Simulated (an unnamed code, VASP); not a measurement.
# Timings for IrSbS: PBE and more

The system is a crystal of composition IrSbS.

Starting cell: 12 atoms, space group P2_13, edges of 6.074 Å, angles of 90°, 18.68 Å³ per atom. Relaxations of cell and atoms, computed with the unnamed code. Settings: plane waves to 420 eV with PAW; a 6×6×6 k mesh; no spin polarisation.

| Method | Relaxed volume (Å³/atom) | Gap (eV) | Wall time | Hardware | Notes |
| --- | --- | --- | --- | --- | --- |
| PBE | 18.93 | 1.43 | 5.9 min | 1 thread, Arm Neoverse V2 |  |
| PBEsol | 18.21 | 1.30 | 7.0 min | 1 thread, Arm Neoverse V1 | also fields on a grid |

No ratio is drawn from the two times, since the runs differ in hardware and settings.

Another cell: 12 atoms, space group P2_13, edges of 6.044 Å, angles of 90°, 18.40 Å³ per atom. Single point with forces, stress and fields on a grid, run with VASP 6.6.1. Settings: plane waves to 550 eV with PAW (Ir, S, Sb); a 4×4×4 k mesh; no spin polarisation. Result: gap 1.49 eV, pressure 2.2 GPa, largest force 0.835 eV/Å.

The forces show that the atoms are well away from equilibrium.

Each step of the r²SCAN run was launched with `mpirun -np 1 vasp_std > vasp.out`.

Times are wall-clock times, each measured once on a host shared with other jobs, which makes it rough. The times of the unnamed code are those of a development build of December 2026. Gaps are read on the k mesh, which can miss the band edges. The results hold for the settings shown, and need not be converged.
